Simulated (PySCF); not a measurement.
# DyI2: results and run times by method

DyI2 has 3 atoms, and is taken here with a charge of +2 and with spin multiplicity 1. A run at the ωB97X level (82 basis functions) needed 6.6 s in PySCF, on 2 threads of an Arm Neoverse V1, building on an earlier run.

Neighbour distances: Dy–I 2.61 Å. Single points with forces, computed with PySCF 2.14.0. Settings: Dy lcecp-2-SVP with ECP54, I def2-SVP with ECP28 (82 functions); density fitting; 8 f electrons in the core, outside the multiplicity; started from an earlier run. Hardware for each run: 2 threads of an Arm Neoverse V1.
- M06-L: 7.2 s; energy −639.13343 hartree, HOMO–LUMO gap 2.33 eV
- ωB97X: 6.6 s; energy −638.83758 hartree, HOMO–LUMO gap 7.54 eV

No cost ratio is given, because of a start from an earlier run.

The ωB97X run was launched with `OMP_NUM_THREADS=2 python run.py`.

Times are wall-clock times, each measured once on a shared host, where other jobs can slow it. Results belong to these settings; their convergence is not shown here.
